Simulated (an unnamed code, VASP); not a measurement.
# Timings for Ba4Hf3ZrO12: PBEsol, HSE06 and more

The system is a periodic cell of composition Ba4Hf3ZrO12. A run at the HSE06 level (40 atoms, 1×1×1 k mesh) finished in the unnamed code, on one NVIDIA GB300 GPU and 8 threads of an Arm Neoverse V2.

Cell: 40 atoms, edges of 8.326 Å, angles of 90°, 14.43 Å³ per atom. Single points with forces, populations and analysis of states, computed with the unnamed code. Settings: a 1×1×1 k mesh; no spin polarisation. Each one ran with one NVIDIA GB300 GPU and 8 threads of an Arm Neoverse V2.
- r²SCAN (plane waves to 500 eV with PAW): gap 3.91 eV, largest force 0.042 eV/Å
- HSE06 (plane waves to 420 eV with PAW): gap 4.91 eV, largest force 0.126 eV/Å

The cell is the same as above. Single points with forces and stress, computed with VASP 6.6.1. Settings: plane waves to 520 eV with PAW (Ba_sv, Hf_pv, O, Zr_sv); no spin polarisation.
- PBEsol (1×1×1 shifted mesh; symmetry off): 14 min with 1 MPI rank on an Intel Xeon 6975P-C (Granite Rapids); gap 4.22 eV, pressure 0.0 GPa, largest force 0.181 eV/Å
- r²SCAN (1×1×1 mesh): 12 min with 1 MPI rank on an Intel Xeon 6975P-C (Granite Rapids); gap 3.82 eV, pressure 4.4 GPa, largest force 0.238 eV/Å
- HSE06 (1×1×1 mesh; PRECFOCK = Fast; also fields on a grid): 8.7 min with 1 MPI rank on an Intel Xeon Platinum 8488C (Sapphire Rapids); gap 4.83 eV, pressure 2.9 GPa, largest force 0.151 eV/Å

No ratio to PBEsol is drawn for r²SCAN or HSE06, since the runs differ in hardware or settings. The times of r²SCAN and HSE06 include a first step with PBE, which took 2.6 min and 2.2 min.

The HSE06 (unnamed code) run was launched with `dft run in.yaml --threads 8 --pin off --max-ram 76000MiB --runs-dir r --events-out ev --progress --plain --backend cuda --devices 0,`.

Times are wall-clock times, each measured once on a host shared with other jobs, which makes it rough. The unnamed code was a development build of December 2026. Gaps are read on the k mesh, which can miss the band edges. The 1×1×1 mesh is coarse, and a denser one would cost more. The results hold for the settings shown, and need not be converged.
